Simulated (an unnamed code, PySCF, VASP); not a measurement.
# CH4: results and run times by method

The system is CH4 in a periodic box.

Cell: 5 atoms, edges of 12.228, 12.728 and 13.228 Å, angles of 90°. Single points, computed with the unnamed code. Settings: a 1×1×1 k mesh; no spin polarisation. Each run used one NVIDIA H100 GPU and 2 threads of an AMD EPYC 7R13 (Zen 3).

| Method | Basis | Gap (eV) | Largest force (eV/Å) | Wall time | Notes |
| --- | --- | --- | --- | --- | --- |
| PBE | PAW, 420 eV | 8.91 | 0.023 | 2.0 s | also forces |
| RPBE | PAW, 420 eV | 8.84 | 0.050 | 1.8 s | also forces |
| r²SCAN | PAW, 500 eV | 9.70 | 0.277 | 2.9 s | also forces |
| HSE06-D3(BJ) | PAW, 420 eV | 10.16 | – | 3.2 s |  |

No ratio to PBE is drawn for r²SCAN or HSE06-D3(BJ), since the runs differ in settings. The gap is 1.25 eV wider with HSE06-D3(BJ) than with PBE.

Another structure of this composition: 5 atoms, edges of 11.000 Å, angles of 90°. Single points, run with PySCF 2.14.0. Settings: Gaussian basis 6-31g* (all-electron); a 1×1×1 k mesh; no spin polarisation; integrals read from an earlier run. Each run used 2 threads of an Intel Xeon at 2.7 GHz.

| Method | Gap (eV) | Correlation energy (eV/atom) | Notes |
| --- | --- | --- | --- |
| RPA@PBE | – | −1.297 | 1 frozen band |
| G₀W₀@PBE0 | 19.64 | – | 1 frozen band |

The 19.64 eV of G₀W₀@PBE0 is a quasiparticle gap; its starting point has 14.39 eV.

Cell: 5 atoms, edges of 12.228, 12.728 and 13.228 Å, angles of 90°. Single points with forces and stress, computed with VASP 6.6.1. Settings: a 1×1×1 k mesh; no spin polarisation. Each run used 1 MPI rank on an AMD EPYC (Zen 5).

| Method | Basis | Gap (eV) | Largest force (eV/Å) | Notes |
| --- | --- | --- | --- | --- |
| PBE | PAW (C, H), 520 eV | 8.91 | 0.024 | also fields on a grid |
| r²SCAN | PAW (C, H), 580 eV | 9.71 | 0.219 |  |
| HSE06-D3(BJ) | PAW (C, H), 520 eV | 10.15 | 0.210 |  |

From PBE to HSE06-D3(BJ) the gap goes from 8.91 to 10.15 eV.

Another structure of this composition, at the start: 5 atoms, edges of 12.000, 12.500 and 13.000 Å, angles of 90°. Relaxations of the atoms, run with the unnamed code. Settings: a 1×1×1 k mesh; no spin polarisation. Each one ran with 8 threads of an Arm Neoverse V1.

| Method | Basis | Gap (eV) | Wall time |
| --- | --- | --- | --- |
| LDA | PAW, 420 eV | 8.95 | 1.6 s |
| r²SCAN | PAW, 500 eV | 9.74 | 31 s |

No cost ratio is given, since the runs differ in settings.

The G₀W₀@PBE0 run was launched with `OMP_NUM_THREADS=2 python -u run.py > log`.

Each time is the wall time of a single run on a shared host, where other jobs can slow it. Other jobs may have used the GPU too. The unnamed code was a development build of December 2026, and later builds may differ in speed. Gaps lie between the cell's highest filled and lowest empty level on the k mesh. The results hold for the settings shown, and need not be converged.
